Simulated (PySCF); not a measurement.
# The cost of calculations on C5H14Si3

C5H14Si3 (SMILES CC#C[SiH2]C([SiH3])[SiH2]C) has 22 atoms, and is taken here as neutral and with spin multiplicity 1. An NMR calculation at the B3LYP/pcSseg-1 level (227 basis functions) needed 89 s in PySCF, on 1 thread of an Arm Neoverse N1. Every run below took under five minutes.

Neighbour distances: Si–C 1.83 to 1.89 Å, C–C 1.22 to 1.45 Å, Si–H 1.49 to 1.50 Å, C–H 1.10 to 1.11 Å. NMR calculations, computed with PySCF 2.14.0 (with in-house routines). Settings: pcSseg-1 (227 functions); density fitting. Each one ran with 1 thread of an Arm Neoverse N1.

| Method | Mean C shielding (ppm) | Mean H shielding (ppm) | HOMO–LUMO gap (eV) | Wall time | Notes |
| --- | --- | --- | --- | --- | --- |
| B3LYP | 142.2 | 28.88 | 7.22 | 89 s |  |
| PBE0 | 147.2 | 28.67 | 7.64 | 93 s | continuum solvent, tetrahydrofuran |

No ratio is drawn from the two times, since the runs differ in settings.

Each time is the wall time of a single run on a host shared with other jobs, which makes it rough. The results hold for the settings shown, and need not be converged.
